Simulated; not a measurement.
# TaCl3F: results and run times by method

The system is a crystal of composition TaCl3F. A run at the r²SCAN level (5 atoms, 10×10×10 k mesh) finished in 97 s, on 1 thread of an Arm Neoverse V1. Every run below took under ten minutes.

Starting cell: 5 atoms, space group Immm, edges of 7.559 Å, angles of 148.4°, 142.5° and 49.8°, 27.41 Å³ per atom. Relaxation of cell and atoms, computed with an electronic-structure code. Further output: fields on a grid. Settings: plane waves to 420 eV with PAW; a 10×10×10 k mesh; no spin polarisation. PBE took 8.1 min on 1 thread of an Arm Neoverse V1. Result: relaxed volume 29.42 Å³/atom, no gap.

Another cell: 5 atoms, space group Immm, edges of 8.041 Å, angles of 150.4°, 144.9° and 46.5°, 29.42 Å³ per atom. Single point with forces and stress, run with an electronic-structure code. Settings: plane waves to 500 eV with PAW; a 10×10×10 k mesh; no spin polarisation. r²SCAN took 97 s on 1 thread of an Arm Neoverse V1. Result: no gap, pressure −1.3 GPa, largest force 0.238 eV/Å.

The r²SCAN run was launched with `dft run input.yaml --threads 1 --pin off --max-ram 2560MiB --backend cpu --events-out ev --progress --plain --runs-dir out`.

Times are wall-clock times, each measured once on a host shared with other jobs, which makes it rough. The program was a development build of December 2026, and later builds may differ in speed. The results hold for the settings shown, and need not be converged.
